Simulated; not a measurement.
# How long does CCSD(T) take for NaBH2O?

NaBH2O (SMILES B[O][Na]) has 5 atoms, and is taken here as neutral and with spin multiplicity 1. A run at the CCSD(T)/def2-TZVPP level (122 basis functions) needed 11 s, on 2 threads of an Arm Neoverse V1. Every run below took under a minute.

Neighbour distances: Na–O 1.98 Å, B–O 1.31 Å, B–H 1.23 Å. Single points, computed with an electronic-structure code. Settings: def2-TZVPP (122 functions). Each run used 2 threads of an Arm Neoverse V1.

| Method | Energy (hartree) | Correlation energy (hartree) | HOMO–LUMO gap (eV) | Wall time | Notes |
| --- | --- | --- | --- | --- | --- |
| PBE-D4 | −263.42499 | – | – | 1.4 s |  |
| r²SCAN-D4 | −263.58207 | – | – | 2.3 s |  |
| B3LYP-D4 | −263.69474 | – | – | 1.8 s |  |
| PBE0-D4 | −263.44527 | – | 3.37 | 1.4 s |  |
| ωB97M-V | −263.61481 | – | – | 6.0 s |  |
| CCSD(T) | −263.21935 | −0.55411 | – | 11 s | 3 frozen orbitals |

At the same numerical settings on the same kind of machine, r²SCAN-D4 took about 1.7 times as long as PBE-D4, ωB97M-V about 4.5 times and CCSD(T) about 7.8 times.

The CCSD(T) run was launched with `dft run in.yaml --threads 2 --pin off --events-out ev --progress --plain --max-ram 4352MiB`.

Times are wall-clock times, each measured once on a host shared with other jobs, which makes it rough. The times of the program are those of a development build of December 2026. Unless noted, its times include a search for a lower state from other starts. Results belong to these settings; their convergence is not shown here.
